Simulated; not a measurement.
Timings for MgZr2N4: PBE and r²SCAN

The system is a crystal of composition MgZr2N4. A run at the r²SCAN level (14 atoms, 6×6×6 k mesh) needed 22 s, on 1 thread of an AMD EPYC 7R43 (Zen 3). Every run below took under a minute.

Cell: 14 atoms, space group Fd-3m, edges of 6.488 Å, angles of 60°, 13.80 Å³ per atom. Single points with forces and stress, run with an electronic-structure code. Settings: no spin polarisation. Each run used 1 thread of an AMD EPYC 7R43 (Zen 3).

Method  Basis        k mesh  Gap (eV)  Pressure (GPa)  Largest force (eV/Å)  Wall time
PBE     PAW, 420 eV  4×4×4   none      0.0             0.007                 4.5 s
r²SCAN  PAW, 500 eV  6×6×6   none      −1.7            0.045                 22 s

No ratio is drawn from the two times, since the runs differ in settings.

The r²SCAN run was launched with:
    dft run input.yaml --threads 1 --pin off --max-ram 2560MiB --backend cpu --events-out ev --progress --plain --runs-dir out

Each time is the wall time of a single run on a shared host, where other jobs can slow it. The program was a development build of December 2026, and later builds may differ in speed. The results hold for the settings shown, and need not be converged.
